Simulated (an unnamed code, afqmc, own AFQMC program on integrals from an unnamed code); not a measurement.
# BN: results and run times by method

BN has 2 atoms, and is taken here with a charge of +1 and with spin multiplicity 4, which need not be its ground state. A run at the CCSDT(Q)/cc-pVTZ level (60 basis functions) took 30 s in the unnamed code, on 1 thread of an AMD EPYC 7B13 (Zen 3).

Neighbour distances: B–N 1.32 Å. Single points, computed with the unnamed code.

| Method | Basis | Energy (hartree) | Correlation energy (hartree) | Wall time | Hardware | Notes |
| --- | --- | --- | --- | --- | --- | --- |
| PBE | cc-pVTZ (60 functions) | −78.90139 | – | 0.97 s | 1 thread, AMD EPYC 7B13 (Zen 3) | unrestricted |
| revPBE | cc-pVTZ (60 functions) | −78.99197 | – | 1.0 s | 1 thread, AMD EPYC 7B13 (Zen 3) | unrestricted |
| r²SCAN | cc-pVTZ (60 functions) | −78.96847 | – | 2.0 s | 1 thread, AMD EPYC 7B13 (Zen 3) | unrestricted; also forces |
| HF | cc-pVTZ (60 functions) | −78.66041 | – | 0.30 s | 1 thread, AMD EPYC 7B13 (Zen 3) | unrestricted |
| B3LYP | cc-pVTZ (60 functions) | −79.01263 | – | 0.75 s | 1 thread, AMD EPYC 7B13 (Zen 3) | unrestricted |
| r²SCANh | cc-pVTZ (60 functions) | −78.96649 | – | 2.0 s | 1 thread, AMD EPYC 7B13 (Zen 3) | unrestricted |
| ωB97M-V | cc-pVTZ (60 functions) | −78.99081 | – | 2.2 s | 1 thread, AMD EPYC 7B13 (Zen 3) | unrestricted; also forces |
| B2PLYP | cc-pVTZ (60 functions) | −78.94840 | – | 1.0 s | 1 thread, AMD EPYC 7B13 (Zen 3) | 2 frozen orbitals; unrestricted |
| MP2 | 6-31++G** (38 functions) | −78.76127 | −0.12313 | 0.27 s | 1 thread, AMD EPYC 7B13 (Zen 3) | 2 frozen orbitals; unrestricted |
| RPA@PBE | cc-pVTZ (60 functions) | −78.96264 | −0.31842 | 1.7 s | 1 thread, AMD EPYC 7B13 (Zen 3) | 2 frozen orbitals; unrestricted |
| MRCISD+Q(3,9) | 6-31G (18 functions) | −78.69088 | – | 2.8 s | 1 thread, AMD EPYC 7B13 (Zen 3) | frozen core; restricted open-shell |
| CCSD(T) | cc-pVTZ (60 functions) | −78.86494 | −0.20452 | 2.5 s | 1 thread, AMD EPYC 7B13 (Zen 3) | no frozen orbitals; unrestricted |
| CCSD(T) | def2-QZVPP (114 functions) | −78.85903 | −0.19266 | 4.6 s | 4 threads, Arm Neoverse N1 | 2 frozen orbitals; unrestricted |
| CCSDT(Q) | cc-pVTZ (60 functions) | −78.84370 | −0.18328 | 30 s | 1 thread, AMD EPYC 7B13 (Zen 3) | 2 frozen orbitals; unrestricted |
| CCSDTQ | cc-pVDZ (28 functions) | −78.79106 | −0.14756 | 7.5 s | 1 × NVIDIA H100 + 1 thread, AMD EPYC 7R13 (Zen 3) | 2 frozen orbitals; unrestricted |
| full CI | cc-pVDZ (28 functions) | −78.79101 | – | 11 s | 1 × NVIDIA H100 + 1 thread, AMD EPYC 7R13 (Zen 3) | 2 frozen orbitals; restricted open-shell |

No ratio to PBE/cc-pVTZ is drawn for the higher levels, because of different hardware or settings or searches for a lower state.

The geometry is the same as above. Single point, computed with afqmc (an in-house AFQMC program). Settings: cc-pVDZ (28 functions); unrestricted; 7 correlated electrons; integrals made beforehand. AFQMC/CISD (phaseless, with the CISD trial state; statistical error 0.08 millihartree) result: energy −78.79050 hartree.

The CCSDT(Q)/cc-pVTZ run was launched with `dft run in.yaml --threads 1 --pin off --events-out ev --progress --plain --max-ram 2393MiB`.

Times are wall-clock times, each measured once on a shared host, where other jobs can slow it. Other jobs may have used the GPU too. The unnamed code was a development build of December 2026, and later builds may differ in speed. Unless noted, its times include a search for a lower state from other starts. Results belong to these settings; their convergence is not shown here.
